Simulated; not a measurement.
# Timings for Hf32O64F: PBEsol and HSE06

The system is a supercell of composition Hf32O64F with a charge of +1 per cell. A run at the HSE06 level (97 atoms, 1×1×1 shifted k mesh) took 52 s, on one NVIDIA GB200 GPU and 8 threads of an Arm Neoverse V2. Every run below took under a minute.

Cell: 97 atoms, edges of 10.192, 10.353 and 10.541 Å, angles of 90°, 99.6° and 90°, 11.31 Å³ per atom. Single point with forces, populations and analysis of states, computed with an electronic-structure code. Settings: plane waves to 420 eV with PAW; a 1×1×1 shifted k mesh; no spin polarisation; symmetry off. HSE06 took 52 s on one NVIDIA GB200 GPU and 8 threads of an Arm Neoverse V2. Result: gap 5.98 eV, largest force 0.784 eV/Å.

The forces show that the atoms are well away from equilibrium.

Starting cell: 97 atoms, edges of 10.192, 10.353 and 10.541 Å, angles of 90°, 99.6° and 90°, 11.31 Å³ per atom. Its atoms' positions may differ from those above. Relaxation of the atoms, computed with an electronic-structure code. Further output: populations. Settings: plane waves to 420 eV with PAW; a 1×1×1 shifted k mesh; no spin polarisation; symmetry off. PBEsol took 30 s on one NVIDIA GB200 GPU and 8 threads of an Arm Neoverse V2. Result: gap 4.01 eV.

The HSE06 run was launched with `dft run in.yaml --threads 8 --pin off --max-ram 118750MiB --runs-dir r --events-out ev --progress --plain --backend cuda --devices 0, --max-vram 170GiB`.

Times are wall-clock times, each measured once on a shared host, where other jobs can slow it. Other jobs may have used the GPU too. The program was a development build of December 2026, and later builds may differ in speed. Gaps lie between the cell's highest filled and lowest empty level on the k mesh. Results belong to these settings; their convergence is not shown here.
